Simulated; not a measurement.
Timings for Si7P: PBE and r²SCAN

The system is a crystal of composition Si7P. A run at the r²SCAN level (16 atoms, 12×12×1 k mesh) needed 41 s, on 1 thread of an Intel Xeon Platinum 8488C (Sapphire Rapids). Every run below took under a minute.

Cell: 16 atoms, space group P-3m1, edges of 3.793, 3.793 and 27.410 Å, angles of 90°, 90° and 120°, 21.34 Å³ per atom. Single points with forces and stress, computed with an electronic-structure code. Settings: no spin polarisation. Hardware for each run: 1 thread of an Intel Xeon Platinum 8488C (Sapphire Rapids).

Method  Basis        k mesh   Gap (eV)  Pressure (GPa)  Largest force (eV/Å)  Wall time
PBE     PAW, 420 eV  6×6×1    0.69      0.1             0.017                 7.8 s
r²SCAN  PAW, 500 eV  12×12×1  0.83      −1.4            0.168                 41 s

No ratio is drawn from the two times, since the runs differ in settings.

The r²SCAN run was launched with:
    dft run input.yaml --threads 1 --pin off --max-ram 2560MiB --backend cpu --events-out ev --progress --plain --runs-dir out

Times are wall-clock times, each measured once on a host shared with other jobs, which makes it rough. The program was a development build of December 2026, and later builds may differ in speed. Gaps are read on the k mesh, which can miss the band edges. Results belong to these settings; their convergence is not shown here.
